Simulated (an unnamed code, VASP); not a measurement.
# Ge8Si12 at 2 levels of theory: results, times and hardware

The system is an interface cell of composition Ge8Si12. A run at the HSE06 level (20 atoms, 4×4×1 k mesh) needed 43 s in the unnamed code, on one NVIDIA H100 GPU and 4 threads of an AMD EPYC 7R13 (Zen 3).

Cell: 20 atoms, edges of 4.013, 4.013 and 26.917 Å, angles of 90°. Single point with forces, populations and analysis of states, computed with the unnamed code. Settings: plane waves to 420 eV with PAW; a 4×4×1 k mesh; no spin polarisation. HSE06 took 43 s on one NVIDIA H100 GPU and 4 threads of an AMD EPYC 7R13 (Zen 3). Result: gap 0.26 eV, largest force 0.025 eV/Å.

The cell is the same as above. Single point with forces, stress and fields on a grid, run with VASP 6.6.1. Settings: plane waves to 410 eV with PAW (Ge_d, Si); a 6×6×1 k mesh; no spin polarisation; PBEsol with 1 MPI rank on an AMD EPYC (Zen 5). Result: gap 0.01 eV, largest force 0.011 eV/Å.

The HSE06 run was launched with `dft run in.yaml --threads 4 --pin off --max-ram 38950MiB --runs-dir r --events-out ev --progress --plain --backend cuda --devices 0, --max-vram 37GiB`.

Each time is the wall time of a single run on a host shared with other jobs, which makes it rough. Other jobs may have used the GPU too. The unnamed code was a development build of December 2026, and later builds may differ in speed. Gaps lie between the cell's highest filled and lowest empty level on the k mesh. The results hold for the settings shown, and need not be converged.
